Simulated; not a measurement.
# What HF and r²SCAN cost for Al2H2Br2F2

Al2H2Br2F2 has 8 atoms, and is taken here as neutral and with spin multiplicity 1. A run at the r²SCAN-D4/def2-SVP level (138 basis functions) finished in 3.6 s, on 2 threads of an Arm Neoverse V1. Every run below took under ten seconds.

Neighbour distances: Al–Br 2.22 to 2.23 Å, Al–Al 2.73 Å, Al–F 1.64 to 1.84 Å, Al–H 1.51 to 1.68 Å. Single points, run with an electronic-structure code. Each run used 2 threads of an Arm Neoverse V1.

| Method | Basis | Energy (hartree) | HOMO–LUMO gap (eV) | Wall time | Notes |
| --- | --- | --- | --- | --- | --- |
| r²SCAN-D4 | def2-SVP (138 functions) | −5833.29545 | 6.16 | 3.6 s | no search from other starts |
| HF | STO-3G (66 functions) | −5764.90438 | – | 0.56 s |  |

No cost ratio is given, since the runs differ in settings.

The r²SCAN-D4/def2-SVP run was launched with `dft run input.yaml --threads 2 --pin off --max-ram 6090MiB --events-out events.jsonl --progress --plain --runs-dir runs`.

Each time is the wall time of a single run on a shared host, where other jobs can slow it. The program was a development build of December 2026, and later builds may differ in speed. Unless noted, its times include a search for a lower state from other starts. Results belong to these settings; their convergence is not shown here.
